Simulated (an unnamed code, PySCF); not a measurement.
# C4H4N2 at 14 levels of theory: results, times and hardware

C4H4N2 (SMILES N#CCCC#N) has 10 atoms, and is taken here as neutral and with spin multiplicity 1. A run at the CCSD(T)/def2-TZVPP level (242 basis functions) needed 1.9 min in the unnamed code, on 4 threads of an Arm Neoverse V2.

Neighbour distances: C–N 1.15 Å, C–C 1.45 to 1.54 Å, C–H 1.09 Å. Single points, run with the unnamed code. Hardware for each run: 4 threads of an Arm Neoverse V2.

| Method | Basis | Energy (hartree) | Correlation energy (hartree) | HOMO–LUMO gap (eV) | Wall time | Notes |
| --- | --- | --- | --- | --- | --- | --- |
| LDA | def2-TZVPP (242 functions) | −262.07695 | – | 7.27 | 0.85 s |  |
| revPBE-D4 | def2-TZVPP (242 functions) | −264.35490 | – | 7.31 | 1.4 s |  |
| B97M-V | def2-TZVPP (242 functions) | −264.38955 | – | 7.95 | 6.0 s |  |
| r²SCAN-D4 | def2-TZVPP (242 functions) | −264.24756 | – | 7.80 | 3.2 s | also forces |
| HSE06-D4 | def2-TZVPP (242 functions) | −264.07453 | – | 8.96 | 2.3 s |  |
| PBE0-D4 | def2-TZVPP (242 functions) | −264.08918 | – | 9.75 | 1.9 s |  |
| ωB97X-V | def2-TZVPP (242 functions) | −264.32252 | – | 14.18 | 5.5 s |  |
| B2PLYP | def2-TZVPP (242 functions) | −264.19345 | – | – | 4.0 s | 6 frozen orbitals |
| MP2 | def2-QZVPP (462 functions) | −263.86603 | −1.06886 | – | 21 s | 6 frozen orbitals |
| RPA@PBE | def2-TZVPP (242 functions) | −264.30375 | −1.57201 | – | 3.9 s | 6 frozen orbitals |
| CCSD(T) | def2-TZVPP (242 functions) | −263.85981 | −1.07325 | – | 1.9 min | 6 frozen orbitals |

With matching settings and hardware, B2PLYP/def2-TZVPP took about 2.8 times as long as revPBE-D4/def2-TZVPP, RPA@PBE/def2-TZVPP about 2.8 times and CCSD(T)/def2-TZVPP about 81 times. No ratio to revPBE-D4/def2-TZVPP is drawn for r²SCAN-D4/def2-TZVPP or MP2/def2-QZVPP, since the runs differ in settings.

Another geometry was used too. Neighbour distances: C–N 1.14 Å, C–C 1.44 to 1.54 Å, C–H 1.09 Å. Single points, run with PySCF 2.14.0. Settings: cc-pVDZ (104 functions). Each one ran with 1 thread of an Arm Neoverse V1.

| Method | Energy (hartree) | Correlation energy (hartree) | HOMO–LUMO gap (eV) | Dipole (D) | Notes |
| --- | --- | --- | --- | --- | --- |
| PBE | −263.98388 | – | 7.45 | 0.02 |  |
| r²SCAN | −264.16135 | – | 7.96 | 0.02 |  |
| PBE0 | −264.00204 | – | 9.96 | 0.02 |  |
| B2PLYP | −264.05238 | – | – | – | 6 frozen orbitals |
| CCSD(T) | −263.60014 | −0.89043 | – | – | 6 frozen orbitals |

The CCSD(T)/def2-TZVPP run was launched with `dft run in.yaml --threads 4 --pin off --events-out ev --progress --plain --max-ram 10444MiB`.

Times are wall-clock times, each measured once on a shared host, where other jobs can slow it. The times of the unnamed code are those of a development build of December 2026. Unless noted, its times include a search for a lower state from other starts. Results belong to these settings; their convergence is not shown here.
